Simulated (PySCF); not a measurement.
What BP86 and PBE0 cost for C4H5Cl2F

C4H5Cl2F (SMILES FCC=CC(Cl)Cl) has 12 atoms, and is taken here as neutral and with spin multiplicity 1. An NMR calculation at the PBE0/pcSseg-1 level (158 basis functions) needed 16 s in PySCF, on 1 thread of an Arm Neoverse V1. Every run below took under a minute.

Neighbour distances: C–Cl 1.79 Å, C–F 1.37 Å, C–C 1.32 to 1.49 Å, C–H 1.08 to 1.10 Å. NMR calculations, run with PySCF 2.14.0 (with in-house routines). Settings: pcSseg-1 (158 functions); density fitting.

Method  Mean C shielding (ppm)  Mean H shielding (ppm)  HOMO–LUMO gap (eV)  Wall time  Hardware                         Notes
BP86    70.3                    25.84                   5.04                33 s       1 thread, AMD EPYC 7R13 (Zen 3)
PBE0    76.4                    25.94                   7.26                16 s       1 thread, Arm Neoverse V1        also field gradients

No cost ratio is given, since the runs differ in hardware and settings.

Times are wall-clock times, each measured once on a shared host, where other jobs can slow it. Results belong to these settings; their convergence is not shown here.
